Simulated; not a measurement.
# The cost of calculations on CmSi2

The system is a crystal of composition CmSi2. A run at the r²SCAN level (6 atoms, 10×10×10 k mesh) finished in 30 s, on 4 threads of an Intel Xeon 6975P-C (Granite Rapids).

Cell: 6 atoms, space group I4_1/amd, edges of 7.574 Å, angles of 148.9°, 148.9° and 44.6°, 19.28 Å³ per atom. Single points with forces and stress, run with an electronic-structure code. Settings: a 10×10×10 k mesh. Each one ran with 4 threads of an Intel Xeon 6975P-C (Granite Rapids).

| Method | Basis | Gap (eV) | Pressure (GPa) | Largest force (eV/Å) | Net moment (μB) | Wall time | Notes |
| --- | --- | --- | --- | --- | --- | --- | --- |
| PBE | PAW, 420 eV | none | −8.9 | 0.073 | – | 3.8 s | no spin polarisation |
| r²SCAN | PAW, 500 eV | none | 0.7 | 0.059 | 13.24 | 30 s | spin-polarised; also populations and fields on a grid |

No ratio is drawn from the two times, since the runs differ in settings.

The r²SCAN run was launched with `dft run input.yaml --threads 4 --pin off --max-ram 8192MiB --backend cpu --events-out ev --progress --plain --runs-dir out`.

Each time is the wall time of a single run on a host shared with other jobs, which makes it rough. The times of the program are those of a development build of December 2026. With spin, its times can include a search for a lower state. Some runs may not have reached the lowest state. The results hold for the settings shown, and need not be converged.
